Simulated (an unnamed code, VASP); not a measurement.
# What PBE and r²SCANh cost for CuB16P16

The system is a supercell of composition CuB16P16. A run at the r²SCANh level (33 atoms, 1×1×1 k mesh) took 15 min in VASP, with 1 MPI rank on an AMD EPYC 7R13 (Zen 3).

Cell: 33 atoms, edges of 7.878 Å, angles of 109.5°, 11.40 Å³ per atom. Single points with forces, stress and populations, computed with VASP 6.6.1. Settings: a 1×1×1 k mesh; spin-polarised; total moment held.

| Method | Basis | Pressure (GPa) | Largest force (eV/Å) | Net moment (μB) | Wall time | Hardware | Notes |
| --- | --- | --- | --- | --- | --- | --- | --- |
| PBE | PAW (B, Cu, P), 520 eV | 6.7 | 0.012 | 1.00 | 4.3 min | 1 MPI rank, Intel Xeon |  |
| r²SCANh | PAW (B, Cu, P), 580 eV | 3.9 | 0.096 | 1.00 | 15 min | 1 MPI rank, AMD EPYC 7R13 (Zen 3) | PRECFOCK = Fast |

No ratio is drawn from the two times, since the runs differ in hardware and settings. The time of r²SCANh includes a first step with PBE, which took 3.7 min. A busy host probably lengthened the run of r²SCANh.

Cell: 33 atoms, edges of 7.878 Å, angles of 109.5°, 11.40 Å³ per atom. Its atoms' positions may differ from those above. Single points with forces, computed with the unnamed code. Settings: spin-polarised; total moment held. Each one ran with 8 threads of an Arm Neoverse V1.

| Method | Basis | k mesh | Gap (eV) | Largest force (eV/Å) | Net moment (μB) |
| --- | --- | --- | --- | --- | --- |
| PBE | PAW (an earlier set), 420 eV | 2×2×2 shifted | none | 0.383 | 1.00 |
| r²SCAN | PAW (an earlier set), 500 eV | 1×1×1 shifted | 0.19 | 0.100 | 1.00 |

Each step of the r²SCANh run was launched with `mpirun -np 1 vasp_gam > vasp.out`.

Each time is the wall time of a single run on a host shared with other jobs, which makes it rough. The unnamed code was a development build of December 2026. Gaps lie between the cell's highest filled and lowest empty level on the k mesh. The 1×1×1 and 2×2×2 meshes are coarse, and a denser one would cost more. The results hold for the settings shown, and need not be converged.
